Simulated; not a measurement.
# Timings for CH4Al2B: PBE0, CCSD(T) and more

CH4Al2B has 8 atoms, and is taken here as neutral and with spin multiplicity 2. A run at the CCSD(T)/def2-SVP level (84 basis functions) took 5.4 s, on 2 threads of an Intel Xeon Platinum 8259CL (Cascade Lake).

Neighbour distances include: Al–Al 2.67 Å, Al–C 1.93 to 1.98 Å, Al–B 2.36 Å, B–C 1.37 Å. Single points, run with an electronic-structure code. Settings: unrestricted. Hardware for each run: 2 threads of an Intel Xeon Platinum 8259CL (Cascade Lake).
- PBE0 (def2-TZVPD, 196 functions; also forces): 12 s; energy −549.85839 hartree, dipole 3.00 D
- MP2 (def2-TZVPP, 202 functions; 12 frozen orbitals): 5.4 s; energy −549.08228 hartree, correlation energy −0.39977 hartree
- CCSD(T) (def2-SVP, 84 functions; 12 frozen orbitals): 5.4 s; energy −548.82680 hartree, correlation energy −0.38619 hartree

No ratio to PBE0/def2-TZVPD is drawn for MP2/def2-TZVPP or CCSD(T)/def2-SVP, since the runs differ in settings.

The CCSD(T)/def2-SVP run was launched with `dft run input.yaml --threads 2 --pin off --max-ram 4350MiB --events-out events.jsonl --progress --plain --runs-dir runs`.

Each time is the wall time of a single run on a shared host, where other jobs can slow it. The program was a development build of December 2026, and later builds may differ in speed. Unless noted, its times include a search for a lower state from other starts. Results belong to these settings; their convergence is not shown here.
